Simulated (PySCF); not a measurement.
# How long does PBE0 take for C5H7F2NOSi?

C5H7F2NOSi (SMILES FC(F)Oc1cccn1[SiH3]) has 17 atoms, and is taken here as neutral and with spin multiplicity 1. An NMR calculation at the PBE0/pcSseg-1 level (212 basis functions) needed 64 s in PySCF, on 1 thread of an Arm Neoverse N1. Every run below took under five minutes.

Neighbour distances include: Si–N 1.78 Å, C–F 1.34 Å, C–O 1.36 to 1.37 Å, C–N 1.37 to 1.38 Å. NMR calculations, run with PySCF 2.14.0 (with in-house routines). Settings: pcSseg-1 (212 functions); density fitting. Each run used 1 thread of an Arm Neoverse N1.
- KT2: 86 s; mean C shielding 68.6 ppm, mean H shielding 25.52 ppm, HOMO–LUMO gap 4.54 eV
- PBE0 (continuum solvent, dichloromethane): 64 s; mean C shielding 63.0 ppm, mean H shielding 25.44 ppm, HOMO–LUMO gap 6.80 eV

No ratio is drawn from the two times, since the runs differ in settings.

Each time is the wall time of a single run on a shared host, where other jobs can slow it. The results hold for the settings shown, and need not be converged.
